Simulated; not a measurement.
# CH4AlOS: results and run times by method

CH4AlOS has 8 atoms, and is taken here with a charge of +1 and with spin multiplicity 1. A run at the CCSD(T)/def2-TZVPP level (202 basis functions) needed 79 s, on 2 threads of an Arm Neoverse V1. Every run below took under five minutes.

Neighbour distances include: C–S 1.57 Å, Al–C 1.82 Å, S–H 1.38 Å, Al–H 1.57 Å. No bond of normal length joins CH2AlS and H2O, which come within 2.04 Å. Single points, computed with an electronic-structure code. Settings: def2-TZVPP (202 functions). Each one ran with 2 threads of an Arm Neoverse V1.

| Method | Energy (hartree) | Correlation energy (hartree) | HOMO–LUMO gap (eV) | Wall time | Notes |
| --- | --- | --- | --- | --- | --- |
| PBE-D4 | −755.61862 | – | – | 2.8 s |  |
| r²SCAN-D4 | −755.93200 | – | – | 5.5 s |  |
| B3LYP-D4 | −756.10439 | – | – | 3.2 s |  |
| PBE0-D4 | −755.66836 | – | 2.90 | 3.4 s |  |
| ωB97M-V | −755.96836 | – | – | 9.5 s |  |
| CCSD(T) | −754.92690 | −0.70382 | – | 79 s | 12 frozen orbitals |

On like hardware and at like settings, r²SCAN-D4 took about 2.0 times as long as PBE-D4, ωB97M-V about 3.4 times and CCSD(T) about 28 times.

The CCSD(T) run was launched with `dft run in.yaml --threads 2 --pin off --events-out ev --progress --plain --max-ram 4352MiB`.

Each time is the wall time of a single run on a host shared with other jobs, which makes it rough. The times of the program are those of a development build of December 2026. Unless noted, its times include a search for a lower state from other starts. The results hold for the settings shown, and need not be converged.
